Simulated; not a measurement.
# How long does PBE0 take for CH5FMoN2O?

CH5FMoN2O has 11 atoms, and is taken here with a charge of +1 and with spin multiplicity 2. A run at the PBE0/def2-SVPD level (180 basis functions) finished in 32 s, on 2 threads of an AMD EPYC 7R43 (Zen 3). Every run below took under a minute.

Neighbour distances include: Mo–F 1.87 Å, Mo–O 1.86 Å, Mo–N 1.72 Å, C–O 1.39 Å. Single point, computed with an electronic-structure code. Settings: def2-SVPD (180 functions); unrestricted; core potential. PBE0 took 32 s on 2 threads of an AMD EPYC 7R43 (Zen 3). Result: energy −393.03958 hartree.

Another geometry was used too. Neighbour distances include: Mo–F 1.87 Å, Mo–O 1.86 Å, Mo–N 1.72 Å, C–O 1.40 Å. Single point with forces, computed with an electronic-structure code. Settings: def2-TZVP (225 functions); restricted open-shell; core potential. PBEsol-D3(BJ) took 29 s on 4 threads of an Arm Neoverse V1. Result: energy −392.27264 hartree.

The PBE0/def2-SVPD run was launched with `dft run input.yaml --threads 2 --pin off --max-ram 6090MiB --events-out events.jsonl --progress --plain --runs-dir runs`.

Times are wall-clock times, each measured once on a host shared with other jobs, which makes it rough. The times of the program are those of a development build of December 2026. Unless noted, its times include a search for a lower state from other starts. The results hold for the settings shown, and need not be converged.
